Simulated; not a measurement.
What PBE and r²SCAN cost for B5As2

The system is a crystal of composition B5As2. A run at the r²SCAN level (7 atoms, 10×8×8 k mesh) finished in 57 s, on 1 thread of an Arm Neoverse V2. Every run below took under five minutes.

Cell: 7 atoms, space group Amm2, edges of 3.264, 6.674 and 6.674 Å, angles of 143.1°, 90° and 90°, 12.47 Å³ per atom. Single points with forces and stress, computed with an electronic-structure code. Settings: a 10×8×8 k mesh; no spin polarisation. Each run used 1 thread of an Arm Neoverse V2.

Method  Basis        Gap (eV)  Pressure (GPa)  Largest force (eV/Å)  Wall time  Notes
PBE     PAW, 420 eV  none      0.0             0.003                 3.1 min    also bands on a path, DOS, Bader charges and populations
r²SCAN  PAW, 500 eV  none      −1.6            0.207                 57 s

No cost ratio is given, since the runs differ in settings.

The r²SCAN run was launched with:
    dft run input.yaml --threads 1 --pin off --max-ram 2560MiB --backend cpu --events-out ev --progress --plain --runs-dir out

Each time is the wall time of a single run on a shared host, where other jobs can slow it. The program was a development build of December 2026, and later builds may differ in speed. Results belong to these settings; their convergence is not shown here.
